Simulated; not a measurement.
# How long does HSE06 take for Sr7Ti8FeO24?

The system is a supercell of composition Sr7Ti8FeO24. A run at the HSE06 level (40 atoms, 1×1×1 shifted k mesh) took 1.8 min, on 7 threads of an Arm Neoverse V2. Every run below took under five minutes.

Starting cell: 40 atoms, edges of 7.783 Å, angles of 90°, 11.79 Å³ per atom. Relaxation of the atoms, run with an electronic-structure code. Further output: populations. Settings: plane waves to 420 eV with PAW; a 1×1×1 shifted k mesh; spin-polarised; symmetry off. PBEsol took 2.3 min on 7 threads of an Arm Neoverse V2. Result: gap 0.24 eV, net moment 4.00 μB.

Cell: 40 atoms, edges of 7.783 Å, angles of 90°, 11.79 Å³ per atom. Its atoms' positions may differ from those above. Single point with forces, populations and analysis of states, computed with an electronic-structure code. Settings: plane waves to 420 eV with PAW; a 1×1×1 shifted k mesh; no spin polarisation; symmetry off. HSE06 took 1.8 min on 7 threads of an Arm Neoverse V2. Result: gap 3.02 eV, largest force 1.353 eV/Å.

The forces show that the atoms are well away from equilibrium.

The HSE06 run was launched with `dft run in.yaml --threads 7 --pin off --max-ram 13300MiB --runs-dir r --events-out ev --progress --plain`.

Times are wall-clock times, each measured once on a shared host, where other jobs can slow it. The program was a development build of December 2026, and later builds may differ in speed. With spin, its times can include a search for a lower state. Gaps lie between the cell's highest filled and lowest empty level on the k mesh. The 1×1×1 mesh is coarse, and a denser one would cost more. The results hold for the settings shown, and need not be converged.
